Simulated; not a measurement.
# The cost of calculations on CH5GeNO

CH5GeNO (SMILES NC[O][GeH]) has 9 atoms, and is taken here as neutral and with spin multiplicity 1. A run at the r²SCAN-D4/def2-SVP level (99 basis functions) needed 1.8 s, on 2 threads of an Arm Neoverse V2. Every run below took under ten seconds.

Neighbour distances include: Ge–O 1.74 Å, C–O 1.39 Å, C–N 1.44 Å, Ge–H 1.71 Å. Single points, run with an electronic-structure code. Each one ran with 2 threads of an Arm Neoverse V2.
- r²SCAN-D4 (def2-SVP, 99 functions; no search from other starts): 1.8 s; energy −2247.57350 hartree, HOMO–LUMO gap 2.93 eV
- HF (STO-3G, 38 functions): 0.66 s; energy −2219.58173 hartree

No ratio is drawn from the two times, since the runs differ in settings.

The r²SCAN-D4/def2-SVP run was launched with `dft run input.yaml --threads 2 --pin off --max-ram 5220MiB --events-out events.jsonl --progress --plain --runs-dir runs`.

Times are wall-clock times, each measured once on a shared host, where other jobs can slow it. The times of the program are those of a development build of December 2026. Unless noted, its times include a search for a lower state from other starts. Results belong to these settings; their convergence is not shown here.
